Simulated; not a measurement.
# CCl3F: results and run times by method

CCl3F has 5 atoms, and is taken here as neutral and with spin multiplicity 1. A run at the r²SCAN-D4/def2-SVP level (82 basis functions) needed 2.3 s, on 1 thread of an Arm Neoverse V1. Every run below took under ten seconds.

Neighbour distances: C–Cl 1.61 to 1.71 Å. No bond of normal length joins CCl3 and F, which come within 2.06 Å. Single points, run with an electronic-structure code. Hardware for each run: 1 thread of an Arm Neoverse V1.
- r²SCAN-D4 (def2-SVP, 82 functions; no search from other starts): 2.3 s; energy −1517.70625 hartree
- HF (STO-3G, 37 functions): 0.38 s; energy −1498.81298 hartree

No cost ratio is given, since the runs differ in settings.

The r²SCAN-D4/def2-SVP run was launched with `dft run input.yaml --threads 1 --pin off --max-ram 2610MiB --events-out events.jsonl --progress --plain --runs-dir runs`.

Times are wall-clock times, each measured once on a host shared with other jobs, which makes it rough. The program was a development build of December 2026, and later builds may differ in speed. Unless noted, its times include a search for a lower state from other starts. The results hold for the settings shown, and need not be converged.
